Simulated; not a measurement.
# Timings for MgBF2: PBE and r²SCAN

The system is a crystal of composition MgBF2. A run at the r²SCAN level (8 atoms, 10×6×6 k mesh) took 49 s, on 1 thread of an Arm Neoverse V1.

Cell: 8 atoms, space group Pmma, edges of 2.826, 6.809 and 5.772 Å, angles of 90°, 13.89 Å³ per atom. Single points with forces and stress, computed with an electronic-structure code. Settings: a 10×6×6 k mesh; no spin polarisation. Each run used 1 thread of an Arm Neoverse V1.
- PBE (plane waves to 420 eV with PAW; also bands on a path, DOS, Bader charges and populations): 2.4 min; no gap, pressure 0.0 GPa, largest force 0.002 eV/Å
- r²SCAN (plane waves to 500 eV with PAW): 49 s; no gap, pressure −2.2 GPa, largest force 0.360 eV/Å

No cost ratio is given, since the runs differ in settings.

The r²SCAN run was launched with `dft run input.yaml --threads 1 --pin off --max-ram 2560MiB --backend cpu --events-out ev --progress --plain --runs-dir out`.

Each time is the wall time of a single run on a host shared with other jobs, which makes it rough. The times of the program are those of a development build of December 2026. Results belong to these settings; their convergence is not shown here.
